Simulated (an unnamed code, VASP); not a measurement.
# Timings for NbCoB2: PBE and r²SCAN

The system is a crystal of composition NbCoB2. A run at the r²SCAN level (16 atoms, 5×10×4 k mesh) took 53 min in VASP, with 1 MPI rank on an AMD EPYC (Zen 5).

Starting cell: 16 atoms, space group Pnma, edges of 5.926, 3.165 and 8.158 Å, angles of 90°, 9.56 Å³ per atom. Relaxation of cell and atoms, computed with the unnamed code. Settings: plane waves to 420 eV with PAW; a 6×10×4 k mesh; no spin polarisation; PBE. Result: relaxed volume 9.60 Å³/atom, no gap.

Another cell: 16 atoms, space group Pnma, edges of 6.046, 3.121 and 8.200 Å, angles of 90°, 9.67 Å³ per atom. Single point with forces and stress, computed with VASP 6.6.1. Settings: plane waves to 660 eV with PAW (B, Co, Nb_sv); a 5×10×4 k mesh; no spin polarisation. r²SCAN took 53 min with 1 MPI rank on an AMD EPYC (Zen 5). Result: no gap, pressure −1.9 GPa, largest force 2.577 eV/Å.

The forces show that the atoms are well away from equilibrium. The time of r²SCAN includes a first step with PBE, which took 15 min.

Each step of the r²SCAN run was launched with `mpirun -np 1 vasp_std > vasp.out`.

Times are wall-clock times, each measured once on a host shared with other jobs, which makes it rough. Results belong to these settings; their convergence is not shown here.
